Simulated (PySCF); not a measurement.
# Timings for C5H9F3P2: KT3 and PBE0

C5H9F3P2 (SMILES CP(CCP)C(F)=C(F)F) has 19 atoms, and is taken here as neutral and with spin multiplicity 1. An NMR calculation at the PBE0/pcSseg-1 level (229 basis functions) needed 53 s in PySCF, on 1 thread of an Arm Neoverse V1.

Neighbour distances include: C–P 1.82 to 1.87 Å, C–F 1.31 to 1.35 Å, C–C 1.34 to 1.52 Å, P–H 1.43 Å. NMR calculations, computed with PySCF 2.14.0 (with in-house routines). Settings: pcSseg-1 (229 functions); density fitting. Hardware for each run: 1 thread of an Arm Neoverse V1.

| Method | Mean C shielding (ppm) | Mean H shielding (ppm) | HOMO–LUMO gap (eV) | Wall time | Notes |
| --- | --- | --- | --- | --- | --- |
| KT3 | 113.5 | 29.47 | 5.03 | 69 s |  |
| PBE0 | 113.5 | 29.30 | 7.08 | 53 s | continuum solvent, water |

No cost ratio is given, since the runs differ in settings.

Each time is the wall time of a single run on a shared host, where other jobs can slow it. The results hold for the settings shown, and need not be converged.
